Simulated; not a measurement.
# WH7 at 2 levels of theory: results, times and hardware

WH7 has 8 atoms, and is taken here as neutral and with spin multiplicity 2. A geometry optimisation at the PBE0-D4/def2-SVP level (67 basis functions) took 52 s, on 1 thread of an Arm Neoverse V2. Every run below took under a minute.

Neighbour distances at the start: W–H 1.67 to 1.72 Å, H–H 0.72 Å. No bond of normal length joins WH5 and H2, which come within 2.24 Å. Geometry optimisation, run with an electronic-structure code. Settings: def2-SVP (67 functions); unrestricted; core potential. PBE0-D4 took 52 s on 1 thread of an Arm Neoverse V2. Result: energy −71.11291 hartree, dipole 1.16 D.

Neighbour distances at the start: W–H 1.68 to 1.72 Å, H–H 0.72 Å. No bond of normal length joins WH5 and H2, which come within 2.46 Å. Geometry optimisation, run with an electronic-structure code. Settings: def2-SVP (67 functions); unrestricted; core potential. r²SCAN took 16 s on 2 threads of an AMD EPYC 9B45 (Zen 5). Result: energy −71.16456 hartree, dipole 1.15 D.

The PBE0-D4 run was launched with `dft run input.yaml --threads 1 --pin off --max-ram 2048MiB --backend cpu --events-out ev --progress --plain --runs-dir out`.

Times are wall-clock times, each measured once on a shared host, where other jobs can slow it. The program was a development build of December 2026, and later builds may differ in speed. Unless noted, its times include a search for a lower state from other starts. The results hold for the settings shown, and need not be converged.
